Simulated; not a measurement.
# How long does r²SCAN take for C4H10O2Si?

C4H10O2Si (SMILES COC[SiH2]CC=O) has 17 atoms, and is taken here as neutral and with spin multiplicity 1. A run at the r²SCAN-D4/def2-SVP level (152 basis functions) took 7.5 s, on 2 threads of an Intel Xeon at 2.5 GHz (Skylake/Cascade Lake). Every run below took under ten seconds.

Neighbour distances include: Si–C 1.91 to 1.92 Å, C–O 1.20 to 1.41 Å, C–C 1.48 Å, Si–H 1.46 to 1.47 Å. Single points, computed with an electronic-structure code. Each one ran with 2 threads of an Intel Xeon at 2.5 GHz (Skylake/Cascade Lake).
- r²SCAN-D4 (def2-SVP, 152 functions; no search from other starts): 7.5 s; energy −597.83037 hartree, HOMO–LUMO gap 4.46 eV
- HF (STO-3G, 49 functions): 1.3 s; energy −588.72291 hartree

No ratio is drawn from the two times, since the runs differ in settings.

The r²SCAN-D4/def2-SVP run was launched with `dft run input.yaml --threads 2 --pin off --max-ram 5220MiB --events-out events.jsonl --progress --plain --runs-dir runs`.

Times are wall-clock times, each measured once on a shared host, where other jobs can slow it. The program was a development build of December 2026, and later builds may differ in speed. Unless noted, its times include a search for a lower state from other starts. Results belong to these settings; their convergence is not shown here.
